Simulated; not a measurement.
# Ga2F6 at 3 levels of theory: results, times and hardware

Ga2F6 has 8 atoms, and is taken here with a charge of −1 and with spin multiplicity 2. A run at the PBE0-D4/def2-SVP level (148 basis functions) needed 4.7 s, on 4 threads of an Arm Neoverse V2. Every run below took under ten seconds.

Neighbour distances: Ga–Ga 2.94 Å, Ga–F 1.73 to 1.91 Å. Single points, computed with an electronic-structure code. Settings: def2-SVP (148 functions); unrestricted; no search from other starts. Each run used 4 threads of an Arm Neoverse V2.

| Method | Energy (hartree) | Wall time | Notes |
| --- | --- | --- | --- |
| PBE-D4 | −4446.99009 | 3.4 s | started from an earlier run |
| r²SCAN-D4 | −4447.87202 | 8.5 s | started from an earlier run |
| PBE0-D4 | −4447.05745 | 4.7 s |  |

No ratio to PBE-D4 is drawn for r²SCAN-D4 or PBE0-D4, because of different settings or a start from an earlier run. The highest filled level lies above zero in at least one run, where the extra charge is then held only by the finite basis.

The PBE0-D4 run was launched with `dft run in.yaml --threads 4 --pin off --events-out ev --progress --plain --max-ram 4787MiB`.

Each time is the wall time of a single run on a shared host, where other jobs can slow it. The program was a development build of December 2026, and later builds may differ in speed. The results hold for the settings shown, and need not be converged.
